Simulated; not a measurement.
# Ga32P33 at 4 levels of theory: results, times and hardware

The system is a supercell of composition Ga32P33 with a charge of −2 per cell. A run at the HSE06 level (65 atoms, 1×1×1 shifted k mesh) needed 77 s, on one NVIDIA GB300 GPU and 8 threads of an Arm Neoverse V2. Every run below took under five minutes.

Cell: 65 atoms, edges of 10.877 Å, angles of 90°, 19.80 Å³ per atom. Single points with forces and populations, run with an electronic-structure code. Settings: spin-polarised.

| Method | Basis | k mesh | Gap (eV) | Largest force (eV/Å) | Net moment (μB) | Wall time | Hardware | Notes |
| --- | --- | --- | --- | --- | --- | --- | --- | --- |
| PBE | PAW, 420 eV | 1×1×1 shifted | 0.07 | 0.043 | 0.99 | 10 s | 1 × NVIDIA H100 + 2 threads, AMD EPYC 7R13 (Zen 3) | symmetry off; also analysis of states |
| PBEsol | PAW, 420 eV | 2×2×2 shifted | none | 0.433 | 0.36 | 15 s | 1 × NVIDIA H100 + 2 threads, AMD EPYC 7R13 (Zen 3) |  |
| r²SCAN | PAW, 500 eV | 1×1×1 shifted | 0.10 | 0.426 | 0.99 | 19 s | 1 × NVIDIA H100 + 2 threads, AMD EPYC 7R13 (Zen 3) | symmetry off; also analysis of states |
| HSE06 | PAW, 420 eV | 1×1×1 shifted | – | 0.295 | – | 77 s | 1 × NVIDIA GB300 + 8 threads, Arm Neoverse V2 | symmetry off; also analysis of states |

No ratio to PBE is drawn for r²SCAN or HSE06, since the runs differ in hardware or settings. At one k point in this cell, the results of HSE06 may be off.

The HSE06 run was launched with `dft run in.yaml --threads 8 --pin off --max-ram 118750MiB --runs-dir r --events-out ev --progress --plain --backend cuda --devices 0,`.

Each time is the wall time of a single run on a shared host, where other jobs can slow it. Other jobs may have used the GPU too. The program was a development build of December 2026, and later builds may differ in speed. With spin, its times can include a search for a lower state. Gaps lie between the cell's highest filled and lowest empty level on the k mesh. The results hold for the settings shown, and need not be converged.
